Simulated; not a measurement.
# How long does r²SCAN take for Hf30NbO64?

The system is a supercell of composition Hf30NbO64 with a charge of −1 per cell. A run at the r²SCAN level (95 atoms, 1×1×1 k mesh) finished in 7.5 s, on one NVIDIA H100 GPU and 4 threads of an AMD EPYC 7R13 (Zen 3). Every run below took under ten seconds.

Cell: 95 atoms, edges of 10.323, 10.425 and 10.705 Å, angles of 90°, 99.7° and 90°, 11.96 Å³ per atom. Single points with forces, computed with an electronic-structure code. Settings: a 1×1×1 k mesh; spin-polarised; total moment held. Hardware for each run: one NVIDIA H100 GPU and 4 threads of an AMD EPYC 7R13 (Zen 3).
- PBE (plane waves to 420 eV with PAW (an earlier set); started from an earlier run): 5.3 s; gap 0.10 eV, largest force 0.022 eV/Å, net moment 2.00 μB
- r²SCAN (plane waves to 500 eV with PAW (an earlier set)): 7.5 s; gap 0.15 eV, largest force 0.744 eV/Å, net moment 2.00 μB

No cost ratio is given, since the runs differ in settings.

Each time is the wall time of a single run on a shared host, where other jobs can slow it. Other jobs may have used the GPU too. The times of the program are those of a development build of December 2026. With spin, its times can include a search for a lower state. Gaps lie between the cell's highest filled and lowest empty level on the k mesh. The results hold for the settings shown, and need not be converged.
